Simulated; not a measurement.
# ZnTe2: results and run times by method

ZnTe2 has 3 atoms, and is taken here as neutral and with spin multiplicity 3, which need not be its ground state. A run at the RPA@PBE/def2-TZVP level (148 basis functions) finished in 6.5 s, on 4 threads of an Arm Neoverse V1, building on an earlier run.

Neighbour distances: Te–Te 2.72 Å, Zn–Te 2.75 Å. Single points, computed with an electronic-structure code. Settings: unrestricted; no search from other starts. Hardware for each run: 4 threads of an Arm Neoverse V1.

| Method | Basis | Energy (hartree) | Correlation energy (hartree) | Wall time | Notes |
| --- | --- | --- | --- | --- | --- |
| PBE-D4 | def2-TZVP (148 functions) | −2315.21269 | – | 3.2 s | core potential; started from an earlier run |
| revPBE-D4 | def2-TZVP (148 functions) | −2315.46534 | – | 3.0 s | core potential; started from an earlier run |
| r²SCAN-D4 | def2-TZVP (148 functions) | −2315.68104 | – | 8.0 s | core potential; started from an earlier run |
| HF | STO-3G (72 functions) | −14851.84307 | – | 9.5 s |  |
| B3LYP-D4 | def2-TZVP (148 functions) | −2315.71544 | – | 5.5 s | core potential; started from an earlier run |
| LC-ωPBE | def2-TZVP (148 functions) | −2315.29516 | – | 9.0 s | core potential; started from an earlier run |
| PBE0-D4 | def2-TZVP (148 functions) | −2315.26100 | – | 6.0 s | core potential; started from an earlier run |
| B2PLYP | def2-TZVP (148 functions) | −2314.82328 | – | 8.0 s | 17 frozen orbitals; core potential; started from an earlier run |
| MP2 | def2-TZVP (148 functions) | −2313.16198 | −1.30354 | 5.5 s | 17 frozen orbitals; core potential; started from an earlier run |
| RPA@PBE | def2-TZVP (148 functions) | −2313.43102 | −1.64194 | 6.5 s | 17 frozen orbitals; core potential; started from an earlier run |

No ratio to PBE-D4/def2-TZVP is drawn for the higher levels, because of a start from an earlier run.

The RPA@PBE/def2-TZVP run was launched with `dft run in.yaml --threads 4 --pin off --events-out ev --progress --plain --max-ram 3916MiB`.

Times are wall-clock times, each measured once on a shared host, where other jobs can slow it. The program was a development build of December 2026, and later builds may differ in speed. Results belong to these settings; their convergence is not shown here.
